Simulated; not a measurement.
# How long does PBE0 take for TiCl3?

TiCl3 has 4 atoms, and is taken here with a charge of +1 and with spin multiplicity 1. A run at the PBE0-D4/def2-TZVP level (156 basis functions) took 1.9 s, on 4 threads of an Arm Neoverse V2, building on an earlier run. Every run below took under ten seconds.

Neighbour distances: Ti–Cl 2.19 Å. Single points, run with an electronic-structure code. Settings: def2-TZVP (156 functions); no search from other starts; started from an earlier run. Hardware for each run: 4 threads of an Arm Neoverse V2.
- PBE-D4: 1.2 s; energy −2229.22283 hartree, HOMO–LUMO gap 2.22 eV
- r²SCAN-D4: 2.8 s; energy −2229.87249 hartree, HOMO–LUMO gap 2.58 eV
- PBE0-D4: 1.9 s; energy −2229.31799 hartree, HOMO–LUMO gap 4.42 eV

No ratio to PBE-D4 is drawn for r²SCAN-D4 or PBE0-D4, because of a start from an earlier run.

The PBE0-D4 run was launched with `dft run in.yaml --threads 4 --pin off --events-out ev --progress --plain --max-ram 3916MiB`.

Each time is the wall time of a single run on a host shared with other jobs, which makes it rough. The times of the program are those of a development build of December 2026. Results belong to these settings; their convergence is not shown here.
